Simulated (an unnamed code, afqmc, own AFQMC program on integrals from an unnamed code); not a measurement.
# MgSe: results and run times by method

MgSe has 2 atoms, and is taken here with a charge of +1 and with spin multiplicity 4, which need not be its ground state. A run at the CCSD(T)/def2-QZVPP level (152 basis functions) needed 35 s in the unnamed code, on 1 thread of an Arm Neoverse V1.

Neighbour distances: Mg–Se 2.37 Å. Single points, computed with the unnamed code. Each one ran with 1 thread of an Arm Neoverse V1.

| Method | Basis | Energy (hartree) | Correlation energy (hartree) | Wall time | Notes |
| --- | --- | --- | --- | --- | --- |
| PBE | cc-pVDZ (45 functions) | −2600.77707 | – | 1.6 s | unrestricted |
| r²SCAN | cc-pVDZ (45 functions) | −2601.22522 | – | 3.7 s | unrestricted |
| HF | cc-pVDZ (45 functions) | −2599.16687 | – | 0.81 s | unrestricted |
| B3LYP | cc-pVDZ (45 functions) | −2601.31829 | – | 2.1 s | unrestricted |
| HSE06 | cc-pVDZ (45 functions) | −2600.87551 | – | 2.4 s | unrestricted |
| ωB97M-V | cc-pVDZ (45 functions) | −2601.12259 | – | 10 s | unrestricted |
| B2PLYP | cc-pVDZ (45 functions) | −2600.73190 | – | 3.0 s | 19 frozen orbitals; unrestricted |
| MP2 | cc-pVDZ (45 functions) | −2599.24399 | −0.07712 | 0.75 s | 19 frozen orbitals; unrestricted |
| RPA@PBE | cc-pVDZ (45 functions) | −2599.32148 | −0.17001 | 2.0 s | 19 frozen orbitals; unrestricted |
| SC-NEVPT2(9,7) | STO-3G (27 functions) | −2570.53681 | – | 1.3 s | restricted open-shell |
| CCSD(T) | cc-pVDZ (45 functions) | −2599.26348 | −0.09662 | 2.0 s | 19 frozen orbitals; unrestricted |
| CCSD(T) | def2-QZVPP (152 functions) | −2599.39076 | −0.13835 | 35 s | 19 frozen orbitals; unrestricted |
| CCSDT(Q) | cc-pVDZ (45 functions) | −2599.26400 | −0.09713 | 5.5 s | 19 frozen orbitals; unrestricted |
| full CI | cc-pVDZ (45 functions) | −2599.26367 | – | 2.2 min | 19 frozen orbitals; restricted open-shell |

No ratio to PBE/cc-pVDZ is drawn for the higher levels, because of different settings or searches for a lower state. CCSDT(Q)/cc-pVDZ lies 0.52 millihartree below CCSD(T)/cc-pVDZ.

The geometry is the same as above. Single point, run with afqmc (an in-house AFQMC program). Settings: cc-pVDZ (45 functions); unrestricted; 7 correlated electrons; integrals made beforehand. AFQMC/CISD (phaseless, with the CISD trial state; statistical error 0.11 millihartree) result: energy −2599.26406 hartree.

The CCSD(T)/def2-QZVPP run was launched with `dft run in.yaml --threads 1 --pin off --events-out ev --progress --plain --max-ram 1843MiB`.

Each time is the wall time of a single run on a host shared with other jobs, which makes it rough. The unnamed code was a development build of December 2026, and later builds may differ in speed. Unless noted, its times include a search for a lower state from other starts. Results belong to these settings; their convergence is not shown here.
